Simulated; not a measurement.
# C2H10AsNSi at 11 levels of theory: results, times and hardware

C2H10AsNSi (SMILES CN(C)[AsH][SiH3]) has 15 atoms, and is taken here as neutral and with spin multiplicity 1. A run at the CCSD(T)/def2-SVP level (142 basis functions) finished in 9.5 s, on 4 threads of an AMD EPYC 9R45 (Zen 5). Every run below took under ten seconds.

Neighbour distances include: Si–As 2.37 Å, As–N 1.90 Å, C–N 1.45 Å, As–H 1.53 Å. Single points, computed with an electronic-structure code. Hardware for each run: 4 threads of an AMD EPYC 9R45 (Zen 5).

| Method | Basis | Energy (hartree) | Correlation energy (hartree) | HOMO–LUMO gap (eV) | Dipole (D) | Wall time | Notes |
| --- | --- | --- | --- | --- | --- | --- | --- |
| BLYP-D4 | def2-TZVPP (323 functions) | −2662.38336 | – | 3.67 | – | 1.6 s |  |
| revPBE-D4 | def2-TZVPP (323 functions) | −2662.14473 | – | 3.70 | – | 1.8 s |  |
| B97M-V | def2-TZVPP (323 functions) | −2661.89411 | – | 4.18 | – | 7.0 s |  |
| r²SCAN-D4 | def2-TZVPP (323 functions) | −2662.27139 | – | 4.06 | 0.78 | 3.6 s | also forces |
| HSE06-D4 | def2-TZVPP (323 functions) | −2661.82455 | – | 4.93 | – | 3.2 s |  |
| PBE0-D4 | def2-TZVPP (323 functions) | −2661.83856 | – | 5.70 | – | 2.9 s |  |
| ωB97X-V | def2-TZVPP (323 functions) | −2662.09774 | – | 10.00 | – | 7.0 s |  |
| PBE-QIDH | def2-TZVPP (323 functions) | −2661.40305 | – | – | – | 5.5 s | 17 frozen orbitals |
| MP2 | def2-TZVPP (323 functions) | −2660.14769 | −0.97324 | – | – | 4.1 s | 17 frozen orbitals |
| RPA@PBE | def2-TZVPP (323 functions) | −2660.73478 | −1.63400 | – | – | 4.5 s | 17 frozen orbitals |
| CCSD(T) | def2-SVP (142 functions) | −2659.53475 | −0.89430 | – | – | 9.5 s | 17 frozen orbitals |

With matching settings and hardware, PBE-QIDH/def2-TZVPP took about 3.3 times as long as BLYP-D4/def2-TZVPP, MP2/def2-TZVPP about 2.5 times and RPA@PBE/def2-TZVPP about 2.7 times. No ratio to BLYP-D4/def2-TZVPP is drawn for r²SCAN-D4/def2-TZVPP or CCSD(T)/def2-SVP, since the runs differ in settings.

The CCSD(T)/def2-SVP run was launched with `dft run in.yaml --threads 4 --pin off --events-out ev --progress --plain --max-ram 11315MiB`.

Times are wall-clock times, each measured once on a host shared with other jobs, which makes it rough. The program was a development build of December 2026, and later builds may differ in speed. Unless noted, its times include a search for a lower state from other starts. Results belong to these settings; their convergence is not shown here.
